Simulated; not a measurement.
# SnBr2F2: results and run times by method

SnBr2F2 has 5 atoms, and is taken here as neutral and with spin multiplicity 3, which need not be its ground state. A run at the CCSD(T)/def2-SVP level (118 basis functions) took 2.5 min, on 2 threads of an Intel Xeon Platinum 8259CL (Cascade Lake). Every run below took under five minutes.

Neighbour distances: Sn–Br 2.65 to 2.84 Å, Br–Br 2.93 Å, Sn–F 1.94 to 1.95 Å. Single points, computed with an electronic-structure code. Settings: unrestricted; core potential. Each run used 2 threads of an Intel Xeon Platinum 8259CL (Cascade Lake).
- MP2 (def2-TZVPP, 208 functions; 24 frozen orbitals): 43 s; energy −5558.55412 hartree, correlation energy −1.34475 hartree
- CCSD(T) (def2-SVP, 118 functions; 24 frozen orbitals): 2.5 min; energy −5557.26055 hartree, correlation energy −0.95514 hartree

No cost ratio is given, since the runs differ in settings.

The CCSD(T)/def2-SVP run was launched with `dft run input.yaml --threads 2 --pin off --max-ram 5220MiB --events-out events.jsonl --progress --plain --runs-dir runs`.

Each time is the wall time of a single run on a shared host, where other jobs can slow it. The program was a development build of December 2026, and later builds may differ in speed. Unless noted, its times include a search for a lower state from other starts. The results hold for the settings shown, and need not be converged.
